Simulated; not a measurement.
# C2H6NaSi at 2 levels of theory: results, times and hardware

C2H6NaSi has 10 atoms, and is taken here with a charge of +1 and with spin multiplicity 1. A run at the r²SCAN-D4/def2-SVP level (91 basis functions) needed 1.4 s, on 2 threads of an Intel Xeon at 2.7 GHz. Every run below took under ten seconds.

Neighbour distances: Na–Si 2.96 Å, Si–C 1.76 Å, Na–C 2.44 to 2.94 Å, C–H 1.08 to 1.09 Å. Single points, computed with an electronic-structure code. Each run used 2 threads of an Intel Xeon at 2.7 GHz.

| Method | Basis | Energy (hartree) | Wall time | Notes |
| --- | --- | --- | --- | --- |
| r²SCAN-D4 | def2-SVP (91 functions) | −531.01479 | 1.4 s | no search from other starts |
| HF | STO-3G (34 functions) | −523.59669 | 0.16 s |  |

No cost ratio is given, since the runs differ in settings.

The r²SCAN-D4/def2-SVP run was launched with `dft run input.yaml --threads 2 --pin off --max-ram 4350MiB --events-out events.jsonl --progress --plain --runs-dir runs`.

Times are wall-clock times, each measured once on a shared host, where other jobs can slow it. The times of the program are those of a development build of December 2026. Unless noted, its times include a search for a lower state from other starts. The results hold for the settings shown, and need not be converged.
